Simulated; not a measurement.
# C6H6FNSi at 2 levels of theory: results, times and hardware

C6H6FNSi (SMILES N#CC=C1C[SiH2]C1=CF) has 15 atoms, and is taken here as neutral and with spin multiplicity 1. A run at the r²SCAN-D4/def2-SVP level (160 basis functions) needed 2.9 s, on 4 threads of an Arm Neoverse V1. Every run below took under ten seconds.

Neighbour distances include: Si–C 1.90 to 1.92 Å, C–F 1.34 Å, C–N 1.15 Å, C–C 1.33 to 1.51 Å. Single points, run with an electronic-structure code. Each one ran with 4 threads of an Arm Neoverse V1.

| Method | Basis | Energy (hartree) | Wall time | Notes |
| --- | --- | --- | --- | --- |
| r²SCAN-D4 | def2-SVP (160 functions) | −675.63516 | 2.9 s | no search from other starts |
| HF | STO-3G (55 functions) | −665.21439 | 0.28 s |  |

No cost ratio is given, since the runs differ in settings.

The r²SCAN-D4/def2-SVP run was launched with `dft run input.yaml --threads 4 --pin off --max-ram 7830MiB --events-out events.jsonl --progress --plain --runs-dir runs`.

Times are wall-clock times, each measured once on a host shared with other jobs, which makes it rough. The times of the program are those of a development build of December 2026. Unless noted, its times include a search for a lower state from other starts. Results belong to these settings; their convergence is not shown here.
